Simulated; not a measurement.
# InSi2H4Cl: results and run times by method

InSi2H4Cl has 8 atoms, and is taken here as neutral and with spin multiplicity 1. A run at the r²SCAN-D4/def2-SVP level (100 basis functions) took 1.0 s, on 2 threads of an Intel Xeon 6975P-C (Granite Rapids). Every run below took under ten seconds.

Neighbour distances: In–Cl 3.00 Å, In–Si 2.83 to 2.89 Å, Si–Cl 2.08 Å, Si–H 1.48 to 1.49 Å. No bond of normal length joins InSi2H3Cl and H, which come within 2.32 Å. Single points, computed with an electronic-structure code. Each run used 2 threads of an Intel Xeon 6975P-C (Granite Rapids).
- r²SCAN-D4 (def2-SVP, 100 functions; no search from other starts; core potential): 1.0 s; energy −1231.29001 hartree, HOMO–LUMO gap 1.28 eV
- HF (STO-3G, 58 functions): 0.40 s; energy −6710.78828 hartree

No cost ratio is given, since the runs differ in settings.

The r²SCAN-D4/def2-SVP run was launched with `dft run input.yaml --threads 2 --pin off --max-ram 4350MiB --events-out events.jsonl --progress --plain --runs-dir runs`.

Each time is the wall time of a single run on a shared host, where other jobs can slow it. The times of the program are those of a development build of December 2026. Unless noted, its times include a search for a lower state from other starts. Results belong to these settings; their convergence is not shown here.
